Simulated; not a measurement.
What PBE and PBE0 cost for Be8O8

Be8O8 has 16 atoms, and is taken here with a charge of +1 and with spin multiplicity 2. A run at the PBE0-D4/def2-TZVP level (400 basis functions) needed 16 s, on one NVIDIA H100 GPU and 2 threads of an AMD EPYC 7R13 (Zen 3). Every run below took under a minute.

Neighbour distances: Be–O 1.39 to 1.81 Å, Be–Be 2.21 to 2.38 Å. Single points, computed with an electronic-structure code. Settings: def2-TZVP (400 functions); no search from other starts. Hardware for each run: one NVIDIA H100 GPU and 2 threads of an AMD EPYC 7R13 (Zen 3).

Method   Energy (hartree)  Wall time  Notes
PBE-D4   −719.86737        12 s       unrestricted; started from an earlier run
PBE0-D4  −719.87091        16 s       unrestricted
ωB97X    −720.52058        22 s       restricted open-shell

No ratio to PBE-D4 is drawn for PBE0-D4 or ωB97X, since the runs differ in settings.

The PBE0-D4 run was launched with:
    dft run in.yaml --threads 2 --pin off --events-out ev --progress --plain --max-ram 32768MiB --backend cuda --devices 0, --max-vram 18GiB

Each time is the wall time of a single run on a host shared with other jobs, which makes it rough. Other jobs may have used the GPU too. The times of the program are those of a development build of December 2026. The results hold for the settings shown, and need not be converged.
